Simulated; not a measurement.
# How long does LC-ωPBE take for C9H18O?

C9H18O (SMILES CC(=O)C(C)(C)C(C)(C)C) has 28 atoms, and is taken here as neutral and with spin multiplicity 3, which need not be its ground state. A run at the LC-ωPBE/cc-pVDZ level (230 basis functions) needed 46 s, on 4 threads of an AMD EPYC 7R13 (Zen 3).

Neighbour distances: C–O 1.21 Å, C–C 1.51 to 1.58 Å, C–H 1.09 Å. Single points, run with an electronic-structure code. Settings: unrestricted. Each run used 4 threads of an AMD EPYC 7R13 (Zen 3).

| Method | Basis | Energy (hartree) | Dipole (D) | Wall time | Notes |
| --- | --- | --- | --- | --- | --- |
| LDA | 6-31G* (176 functions) | −424.99004 | 2.01 | 5.5 s | also forces |
| LC-ωPBE | cc-pVDZ (230 functions) | −428.64138 | – | 46 s |  |

No cost ratio is given, since the runs differ in settings.

The LC-ωPBE/cc-pVDZ run was launched with `dft run in.yaml --threads 4 --pin off --events-out ev --progress --plain --max-ram 41984MiB --backend cpu`.

Times are wall-clock times, each measured once on a host shared with other jobs, which makes it rough. The times of the program are those of a development build of December 2026. Unless noted, its times include a search for a lower state from other starts. The results hold for the settings shown, and need not be converged.
